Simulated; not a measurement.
# What PBE and PBE0 cost for In4Sb4H14

In4Sb4H14 has 22 atoms, and is taken here with a charge of +1 and with spin multiplicity 2. A run at the PBE0-D4/def2-TZVP level (484 basis functions) took 17 s, on one NVIDIA H100 GPU and 2 threads of an AMD EPYC 7R13 (Zen 3). Every run below took under a minute.

Neighbour distances: In–Sb 2.85 to 2.96 Å, Sb–H 1.70 to 1.71 Å, In–H 1.72 to 1.73 Å. Single points, run with an electronic-structure code. Each one ran with one NVIDIA H100 GPU and 2 threads of an AMD EPYC 7R13 (Zen 3).

| Method | Basis | Energy (hartree) | Wall time | Notes |
| --- | --- | --- | --- | --- |
| PBE-D4 | def2-TZVP (484 functions) | −1729.73172 | 15 s | unrestricted; no search from other starts; density fitting; core potential; started from an earlier run |
| B97M-V | def2-TZVP (484 functions) | −1729.74965 | 36 s | unrestricted; no search from other starts; density fitting; core potential; started from an earlier run |
| r²SCAN | STO-3G (230 functions) | −47763.23035 | 49 s | restricted open-shell |
| PBE0-D4 | def2-TZVP (484 functions) | −1729.78298 | 17 s | unrestricted; no search from other starts; density fitting; core potential |

No ratio to PBE-D4/def2-TZVP is drawn for B97M-V/def2-TZVP, r²SCAN/STO-3G or PBE0-D4/def2-TZVP, because of different settings or a start from an earlier run.

The PBE0-D4/def2-TZVP run was launched with `dft run in.yaml --threads 2 --pin off --events-out ev --progress --plain --max-ram 32768MiB --backend cuda --devices 0, --max-vram 18GiB`.

Each time is the wall time of a single run on a shared host, where other jobs can slow it. Other jobs may have used the GPU too. The times of the program are those of a development build of December 2026. Unless noted, its times include a search for a lower state from other starts. The results hold for the settings shown, and need not be converged.
